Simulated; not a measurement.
# What r²SCAN and CCSD(T) cost for C2HF3Zr

C2HF3Zr has 7 atoms, and is taken here as neutral and with spin multiplicity 1. A run at the CCSD(T)/def2-SVP level (106 basis functions) needed 23 s, on 2 threads of an Arm Neoverse V1. Every run below took under a minute.

Neighbour distances include: Zr–F 1.90 to 2.29 Å, Zr–C 2.10 to 2.12 Å, C–C 1.27 Å, Zr–H 2.42 Å. Single points, computed with an electronic-structure code. Settings: core potential. Hardware for each run: 2 threads of an Arm Neoverse V1.

| Method | Basis | Energy (hartree) | Correlation energy (hartree) | Wall time | Notes |
| --- | --- | --- | --- | --- | --- |
| MP2 | def2-TZVPP (225 functions) | −422.80044 | −1.41368 | 6.0 s | 5 frozen orbitals |
| CCSD(T) | def2-SVP (106 functions) | −422.02027 | −1.11494 | 23 s | 5 frozen orbitals |

No cost ratio is given, since the runs differ in settings.

Another geometry was used too. Neighbour distances include: Zr–F 1.87 to 2.19 Å, Zr–C 2.13 to 2.14 Å, C–C 1.28 Å, Zr–H 2.15 Å. Single point, computed with an electronic-structure code. Settings: def2-SVP (106 functions); no search from other starts; core potential. r²SCAN-D4 took 2.8 s on 2 threads of an Arm Neoverse V1. Result: energy −423.00205 hartree, HOMO–LUMO gap 2.98 eV.

The CCSD(T)/def2-SVP run was launched with `dft run input.yaml --threads 2 --pin off --max-ram 5220MiB --events-out events.jsonl --progress --plain --runs-dir runs`.

Times are wall-clock times, each measured once on a host shared with other jobs, which makes it rough. The times of the program are those of a development build of December 2026. Unless noted, its times include a search for a lower state from other starts. The results hold for the settings shown, and need not be converged.
